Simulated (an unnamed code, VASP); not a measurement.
# What HSE06 cost for Ba8Hf8O24

The system is a supercell of composition Ba8Hf8O24. A run at the HSE06 level (40 atoms, 1×1×1 shifted k mesh) took 2.6 min in the unnamed code, on 8 threads of an Intel Xeon Platinum 8259CL (Cascade Lake).

Cell: 40 atoms, edges of 8.315 Å, angles of 90°, 14.37 Å³ per atom. Single point with forces, populations and analysis of states, run with the unnamed code. Settings: plane waves to 420 eV with PAW; a 1×1×1 shifted k mesh; no spin polarisation; symmetry off. HSE06 took 2.6 min on 8 threads of an Intel Xeon Platinum 8259CL (Cascade Lake). Result: gap 5.95 eV, largest force 0.159 eV/Å.

The cell is the same as above. Single point with forces and stress, run with VASP 6.6.1. Settings: plane waves to 520 eV with PAW (Ba_sv, Hf_pv, O); a 1×1×1 shifted k mesh; no spin polarisation; symmetry off; PBEsol. Result: gap 4.21 eV, pressure 2.7 GPa, largest force 0.419 eV/Å.

The HSE06 run was launched with `dft run in.yaml --threads 8 --pin off --max-ram 13300MiB --runs-dir r --events-out ev --progress --plain`.

Each time is the wall time of a single run on a host shared with other jobs, which makes it rough. The times of the unnamed code are those of a development build of December 2026. Gaps lie between the cell's highest filled and lowest empty level on the k mesh. The 1×1×1 mesh is coarse, and a denser one would cost more. The results hold for the settings shown, and need not be converged.
